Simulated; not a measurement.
# What r²SCAN and CCSD(T) cost for C2HClN2S

C2HClN2S (SMILES Clc1ncns1) has 7 atoms, and is taken here as neutral and with spin multiplicity 1. A run at the CCSD(T)/def2-SVP level (97 basis functions) took 4.8 s, on 2 threads of an Intel Xeon Platinum 8488C (Sapphire Rapids).

Neighbour distances include: C–Cl 1.72 Å, N–S 1.67 Å, C–S 1.75 Å, C–N 1.30 to 1.37 Å. Single points, run with an electronic-structure code. Hardware for each run: 2 threads of an Intel Xeon Platinum 8488C (Sapphire Rapids).

| Method | Basis | Energy (hartree) | Correlation energy (hartree) | Wall time | Notes |
| --- | --- | --- | --- | --- | --- |
| MP2 | def2-TZVPP (222 functions) | −1043.37625 | −1.06622 | 4.8 s | 14 frozen orbitals |
| CCSD(T) | def2-SVP (97 functions) | −1042.69464 | −0.90764 | 4.8 s | 14 frozen orbitals |

No cost ratio is given, since the runs differ in settings.

Another geometry was used too. Neighbour distances include: C–Cl 1.68 Å, N–S 1.63 Å, C–S 1.76 Å, C–N 1.29 to 1.34 Å. Single point, run with an electronic-structure code. Settings: def2-SVP (97 functions); no search from other starts. r²SCAN-D4 took 1.1 s on 2 threads of an Intel Xeon Platinum 8488C (Sapphire Rapids). Result: energy −1044.12568 hartree.

The CCSD(T)/def2-SVP run was launched with `dft run input.yaml --threads 2 --pin off --max-ram 4350MiB --events-out events.jsonl --progress --plain --runs-dir runs`.

Times are wall-clock times, each measured once on a shared host, where other jobs can slow it. The program was a development build of December 2026, and later builds may differ in speed. Unless noted, its times include a search for a lower state from other starts. The results hold for the settings shown, and need not be converged.
